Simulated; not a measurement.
# How long does HSE06 take for BeAl32P32?

The system is a supercell of composition BeAl32P32 with a charge of +2 per cell. A run at the HSE06 level (65 atoms, 1×1×1 shifted k mesh) finished in 3.0 min, on 7 threads of an Arm Neoverse V2. Every run below took under five minutes.

Cell: 65 atoms, edges of 10.940 Å, angles of 90°, 20.14 Å³ per atom. Single points with forces, populations and analysis of states, computed with an electronic-structure code. Settings: a 1×1×1 shifted k mesh; no spin polarisation; symmetry off. Each one ran with 7 threads of an Arm Neoverse V2.
- r²SCAN (plane waves to 500 eV with PAW): 40 s; gap 2.31 eV, largest force 0.037 eV/Å
- HSE06 (plane waves to 420 eV with PAW): 3.0 min; gap 2.72 eV, largest force 0.047 eV/Å

No ratio is drawn from the two times, since the runs differ in settings.

The HSE06 run was launched with `dft run in.yaml --threads 7 --pin off --max-ram 13300MiB --runs-dir r --events-out ev --progress --plain`.

Times are wall-clock times, each measured once on a shared host, where other jobs can slow it. The program was a development build of December 2026, and later builds may differ in speed. Gaps lie between the cell's highest filled and lowest empty level on the k mesh. The results hold for the settings shown, and need not be converged.
